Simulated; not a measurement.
# How long does CCSD(T) take for CH2BFO?

CH2BFO has 6 atoms, and is taken here with a charge of +1 and with spin multiplicity 2. A run at the CCSD(T)/def2-TZVPP level (152 basis functions) took 58 s, on 2 threads of an Intel Xeon Platinum 8488C (Sapphire Rapids). Every run below took under a minute.

Neighbour distances include: C–O 1.21 Å, B–F 1.32 Å, B–C 1.60 Å, C–H 1.12 Å. Single points, run with an electronic-structure code. Settings: unrestricted. Each run used 2 threads of an Intel Xeon Platinum 8488C (Sapphire Rapids).

| Method | Basis | Energy (hartree) | Correlation energy (hartree) | Wall time | Notes |
| --- | --- | --- | --- | --- | --- |
| PBE-D4 | def2-TZVPP (152 functions) | −238.71421 | – | 1.8 s |  |
| r²SCAN-D4 | def2-TZVPP (152 functions) | −238.85413 | – | 2.6 s |  |
| B3LYP-D4 | def2-TZVPP (152 functions) | −238.97800 | – | 2.2 s |  |
| PBE0-D4 | def2-TZVPP (152 functions) | −238.70844 | – | 2.1 s |  |
| ωB97M-V | def2-TZVPP (152 functions) | −238.89338 | – | 5.0 s |  |
| B2PLYP | def2-TZVPP (152 functions) | −238.80770 | – | 3.1 s | 4 frozen orbitals |
| MP2 | def2-QZVPP (288 functions) | −238.53789 | −0.71807 | 12 s | 4 frozen orbitals |
| CCSD(T) | def2-TZVPP (152 functions) | −238.53558 | −0.72649 | 58 s | 4 frozen orbitals |

No ratio to PBE-D4/def2-TZVPP is drawn for the higher levels, because of different settings or searches for a lower state.

The CCSD(T)/def2-TZVPP run was launched with `dft run in.yaml --threads 2 --pin off --events-out ev --progress --plain --max-ram 4352MiB`.

Each time is the wall time of a single run on a shared host, where other jobs can slow it. The program was a development build of December 2026, and later builds may differ in speed. Unless noted, its times include a search for a lower state from other starts. Results belong to these settings; their convergence is not shown here.
